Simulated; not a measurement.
# The cost of calculations on Li6O2

Li6O2 has 8 atoms, and is taken here as neutral and with spin multiplicity 1. A run at the CCSD(T)/def2-TZVPP level (176 basis functions) finished in 44 s, on 4 threads of an Arm Neoverse V2, building on an earlier run.

Neighbour distances: O–O 1.50 Å, Li–O 1.81 to 1.84 Å, Li–Li 2.65 to 3.19 Å. Single points, run with an electronic-structure code. Settings: no search from other starts; started from an earlier run. Hardware for each run: 4 threads of an Arm Neoverse V2.

| Method | Basis | Energy (hartree) | Correlation energy (hartree) | HOMO–LUMO gap (eV) | Dipole (D) | Wall time | Notes |
| --- | --- | --- | --- | --- | --- | --- | --- |
| PBE-D4 | def2-TZVP (146 functions) | −195.40623 | – | 1.08 | 0.12 | 1.2 s | also forces |
| r²SCAN-D4 | def2-TZVP (146 functions) | −195.58269 | – | 1.27 | – | 2.3 s |  |
| B3LYP-D4 | def2-TZVP (146 functions) | −195.73531 | – | 1.91 | – | 1.4 s |  |
| HSE06-D4 | def2-TZVP (146 functions) | −195.40364 | – | 1.47 | – | 1.2 s |  |
| PBE0-D4 | def2-TZVP (146 functions) | −195.41656 | – | 2.13 | – | 1.0 s |  |
| CCSD(T) | def2-TZVPP (176 functions) | −195.34069 | −0.81983 | – | – | 44 s | 2 frozen orbitals |

No ratio to PBE-D4/def2-TZVP is drawn for the higher levels, since the runs differ in settings.

The CCSD(T)/def2-TZVPP run was launched with `dft run in.yaml --threads 4 --pin off --events-out ev --progress --plain --max-ram 3916MiB`.

Times are wall-clock times, each measured once on a shared host, where other jobs can slow it. The program was a development build of December 2026, and later builds may differ in speed. The results hold for the settings shown, and need not be converged.
